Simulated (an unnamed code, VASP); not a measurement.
# SrTa2As4 at 2 levels of theory: results, times and hardware

The system is a crystal of composition SrTa2As4. A relaxation of cell and atoms at the r²SCAN+rVV10 level (7 atoms, 6×6×6 k mesh) took 1.8 min in the unnamed code, on 4 threads of an Arm Neoverse V2.

Starting cell: 7 atoms, space group I422, edges of 6.257 Å, angles of 105.3°, 105.3° and 118.1°, 26.48 Å³ per atom. Relaxation of cell and atoms, run with the unnamed code. Settings: plane waves to 500 eV with PAW; a 6×6×6 k mesh; no spin polarisation. r²SCAN+rVV10 took 1.8 min on 4 threads of an Arm Neoverse V2. Result: relaxed volume 28.18 Å³/atom, no gap.

The cell is the same as at the start above. Single point with forces and stress, computed with VASP 6.6.1. Settings: plane waves to 500 eV with PAW (As, Sr_sv, Ta_pv); a 4×4×4 k mesh; no spin polarisation; PBEsol. Result: no gap, pressure 0.3 GPa, largest force 0.051 eV/Å.

A busy host probably lengthened the run of PBEsol.

The r²SCAN+rVV10 run was launched with `dft run input.yaml --threads 4 --pin off --max-ram 4608MiB --backend cpu --events-out ev --progress --plain --runs-dir out`.

Each time is the wall time of a single run on a shared host, where other jobs can slow it. The times of the unnamed code are those of a development build of December 2026. The results hold for the settings shown, and need not be converged.
